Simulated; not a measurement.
# What PBE and MP2 cost for Al11Sb10F3

Al11Sb10F3 has 24 atoms, and is taken here as neutral and with spin multiplicity 1. A run at the MP2/def2-SVP level (500 basis functions) needed 9.0 s, on one NVIDIA H100 GPU and 4 threads of an AMD EPYC 7R13 (Zen 3), building on an earlier run. Every run below took under ten seconds.

Neighbour distances: Sb–Sb 2.97 to 3.47 Å, Al–Sb 2.54 to 3.01 Å, Al–Al 2.51 to 3.00 Å, Al–F 1.68 to 1.89 Å. Single points, run with an electronic-structure code. Settings: no search from other starts. Each run used one NVIDIA H100 GPU and 4 threads of an AMD EPYC 7R13 (Zen 3).
- BLYP-D4 (def2-TZVP, 1000 functions; density fitting; core potential; started from an earlier run): 7.5 s; energy −5369.70986 hartree, HOMO–LUMO gap 0.80 eV
- PBE-D4 (def2-TZVP, 1000 functions; density fitting; core potential; started from an earlier run; also forces): 9.0 s; energy −5368.46555 hartree, HOMO–LUMO gap 0.86 eV, dipole 2.46 D
- r²SCAN-D4 (def2-TZVP, 1000 functions; density fitting; core potential; started from an earlier run): 9.5 s; energy −5370.69387 hartree, HOMO–LUMO gap 0.93 eV
- HF (STO-3G, 384 functions): 6.5 s; energy −65437.79652 hartree, HOMO–LUMO gap 4.03 eV
- PBE0-D4 (def2-TZVP, 1000 functions; density fitting; core potential; started from an earlier run): 8.0 s; energy −5368.77923 hartree, HOMO–LUMO gap 1.80 eV
- MP2 (def2-SVP, 500 functions; 98 frozen orbitals; core potential; started from an earlier run): 9.0 s; energy −5354.21196 hartree, correlation energy −2.56166 hartree

No ratio to PBE-D4/def2-TZVP is drawn for r²SCAN-D4/def2-TZVP, PBE0-D4/def2-TZVP or MP2/def2-SVP, since the runs differ in settings.

The MP2/def2-SVP run was launched with `dft run in.yaml --threads 4 --pin off --events-out ev --progress --plain --max-ram 46080MiB --backend cuda --devices 0, --max-vram 37GiB`.

Times are wall-clock times, each measured once on a shared host, where other jobs can slow it. Other jobs may have used the GPU too. The program was a development build of December 2026, and later builds may differ in speed. Results belong to these settings; their convergence is not shown here.
